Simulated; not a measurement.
Timings for CHFGa: PBE, CCSDT(Q) and more

CHFGa has 4 atoms, and is taken here with a charge of +1 and with spin multiplicity 5, which need not be its ground state. A run at the CCSDT(Q)/cc-pVDZ level (60 basis functions) finished in 68 s, on 1 thread of an Arm Neoverse V2.

Neighbour distances: Ga–C 1.96 Å, C–F 1.33 Å, C–H 1.09 Å. Single points, run with an electronic-structure code. Settings: cc-pVDZ (60 functions); unrestricted. Hardware for each run: 1 thread of an Arm Neoverse V2.

Method    Energy (hartree)  Correlation energy (hartree)  Wall time  Notes
PBE       −2062.33361       –                             1.6 s
r²SCAN    −2062.69764       –                             9.5 s
HF        −2060.57263       –                             2.7 s
B3LYP     −2062.80708       –                             2.9 s
PBE0      −2062.37214       –                             2.7 s
ωB97M-V   −2062.61297       –                             12 s
B2PLYP    −2062.23493       –                             7.5 s      16 frozen orbitals
RPA@PBE   −2061.04818       −0.52664                      3.1 s      16 frozen orbitals
CCSD(T)   −2060.90630       −0.33368                      15 s       16 frozen orbitals
BCCD(T)   −2060.90642       −0.33380                      16 s       16 frozen orbitals
CCSDT(Q)  −2060.90837       −0.33574                      68 s       16 frozen orbitals

No ratio to PBE is drawn for the higher levels, because of searches for a lower state. CCSDT(Q) lies 2.07 millihartree below CCSD(T).

The CCSDT(Q) run was launched with:
    dft run in.yaml --threads 1 --pin off --events-out ev --progress --plain --max-ram 2393MiB

Each time is the wall time of a single run on a host shared with other jobs, which makes it rough. The times of the program are those of a development build of December 2026. Unless noted, its times include a search for a lower state from other starts. The results hold for the settings shown, and need not be converged.
